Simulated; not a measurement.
What BLYP and CCSD(T) cost for CH4AlClSi

CH4AlClSi (SMILES [Cl][Al]1[CH2][SiH2]1) has 8 atoms, and is taken here as neutral and with spin multiplicity 1. A run at the CCSD(T)/def2-TZVPP level (213 basis functions) took 72 s, on 2 threads of an Arm Neoverse V1. Every run below took under five minutes.

Neighbour distances include: Al–Cl 2.09 Å, Al–Si 2.31 Å, Si–C 1.94 Å, Al–C 1.93 Å. Single points, computed with an electronic-structure code. Hardware for each run: 2 threads of an Arm Neoverse V1.

Method      Basis                       Energy (hartree)  Correlation energy (hartree)  HOMO–LUMO gap (eV)  Dipole (D)  Wall time  Notes
BLYP-D4     def2-TZVPP (213 functions)  −1032.68514       –                             2.89                –           3.0 s
revPBE-D4   def2-TZVPP (213 functions)  −1032.50818       –                             2.91                –           3.0 s
B97M-V      def2-TZVPP (213 functions)  −1032.45292       –                             3.19                –           13 s
r²SCAN-D4   def2-TZVPP (213 functions)  −1032.59363       –                             3.27                0.72        7.5 s      also forces
HSE06-D4    def2-TZVPP (213 functions)  −1032.24546       –                             3.87                –           4.9 s
PBE0-D4     def2-TZVPP (213 functions)  −1032.26855       –                             4.63                –           4.4 s
r²SCAN0-D4  def2-TZVPP (213 functions)  −1032.57817       –                             4.86                –           8.5 s
PBE-QIDH    def2-TZVPP (213 functions)  −1031.99756       –                             –                   –           8.0 s      16 frozen orbitals
MP2         def2-QZVPP (387 functions)  −1031.23419       −0.59590                      –                   –           23 s       16 frozen orbitals
RPA@PBE     def2-TZVPP (213 functions)  −1031.52365       −0.96607                      –                   –           6.5 s      16 frozen orbitals
CCSD(T)     def2-TZVPP (213 functions)  −1031.23552       −0.62703                      –                   –           72 s       16 frozen orbitals

With matching settings and hardware, PBE-QIDH/def2-TZVPP took about 2.7 times as long as BLYP-D4/def2-TZVPP, RPA@PBE/def2-TZVPP about 2.2 times and CCSD(T)/def2-TZVPP about 24 times. No ratio to BLYP-D4/def2-TZVPP is drawn for r²SCAN-D4/def2-TZVPP or MP2/def2-QZVPP, since the runs differ in settings.

The CCSD(T)/def2-TZVPP run was launched with:
    dft run in.yaml --threads 2 --pin off --events-out ev --progress --plain --max-ram 4352MiB

Times are wall-clock times, each measured once on a host shared with other jobs, which makes it rough. The program was a development build of December 2026, and later builds may differ in speed. Unless noted, its times include a search for a lower state from other starts. Results belong to these settings; their convergence is not shown here.
